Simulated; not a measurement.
# PtTe4 at 8 levels of theory: results, times and hardware

PtTe4 has 5 atoms, and is taken here as neutral and with spin multiplicity 1. A run at the CCSD(T)/def2-SVP level (136 basis functions) took 1.9 min, on 4 threads of an Arm Neoverse V1, building on an earlier run.

Neighbour distances: Pt–Te 2.46 to 2.83 Å, Te–Te 2.75 Å. Single points, run with an electronic-structure code. Settings: no search from other starts; core potential; started from an earlier run. Each run used 4 threads of an Arm Neoverse V1.

| Method | Basis | Energy (hartree) | Correlation energy (hartree) | HOMO–LUMO gap (eV) | Dipole (D) | Wall time | Notes |
| --- | --- | --- | --- | --- | --- | --- | --- |
| PBE-D4 | def2-TZVP (240 functions) | −1191.67132 | – | 0.40 | 3.28 | 4.6 s | also forces |
| r²SCAN-D4 | def2-TZVP (240 functions) | −1192.09535 | – | 0.50 | – | 9.0 s |  |
| HF | def2-TZVP (240 functions) | −1186.50305 | – | 6.32 | – | 19 s |  |
| BHLYP-D4 | def2-TZVP (240 functions) | −1191.21766 | – | 3.23 | – | 13 s |  |
| LC-ωPBE | def2-TZVP (240 functions) | −1191.69057 | – | 5.74 | – | 17 s |  |
| PBE0-D4 | def2-TZVP (240 functions) | −1191.65310 | – | 1.77 | – | 11 s |  |
| MP2 | def2-TZVP (240 functions) | −1188.89882 | −2.39572 | – | – | 15 s | 16 frozen orbitals |
| CCSD(T) | def2-SVP (136 functions) | −1187.37105 | −0.93173 | – | – | 1.9 min | 16 frozen orbitals |

No ratio to PBE-D4/def2-TZVP is drawn for the higher levels, since the runs differ in settings.

The CCSD(T)/def2-SVP run was launched with `dft run in.yaml --threads 4 --pin off --events-out ev --progress --plain --max-ram 8704MiB`.

Each time is the wall time of a single run on a shared host, where other jobs can slow it. The program was a development build of December 2026, and later builds may differ in speed. Results belong to these settings; their convergence is not shown here.
